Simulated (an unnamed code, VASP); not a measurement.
The cost of calculations on K5BrCl4

The system is a crystal of composition K5BrCl4. A relaxation of cell and atoms at the r²SCAN+rVV10 level (10 atoms, 6×6×2 k mesh) finished in 34 s in the unnamed code, on 4 threads of an Arm Neoverse V2.

Starting cell: 10 atoms, space group P4/mmm, edges of 3.779, 3.779 and 18.890 Å, angles of 90°, 26.98 Å³ per atom. Relaxation of cell and atoms, run with the unnamed code. Settings: plane waves to 500 eV with PAW; a 6×6×2 k mesh; no spin polarisation. r²SCAN+rVV10 took 34 s on 4 threads of an Arm Neoverse V2. Result: relaxed volume 26.92 Å³/atom, gap 4.99 eV.

The cell is the same as at the start above. Single point with forces and stress, run with VASP 6.6.1. Settings: plane waves to 500 eV with PAW (Br, Cl, K_sv); a 6×6×2 k mesh; no spin polarisation; PBEsol. Result: gap 4.17 eV, pressure 0.0 GPa.

The r²SCAN+rVV10 run was launched with:
    dft run input.yaml --threads 4 --pin off --max-ram 4608MiB --backend cpu --events-out ev --progress --plain --runs-dir out

Times are wall-clock times, each measured once on a host shared with other jobs, which makes it rough. The times of the unnamed code are those of a development build of December 2026. Gaps are read on the k mesh, which can miss the band edges. The results hold for the settings shown, and need not be converged.
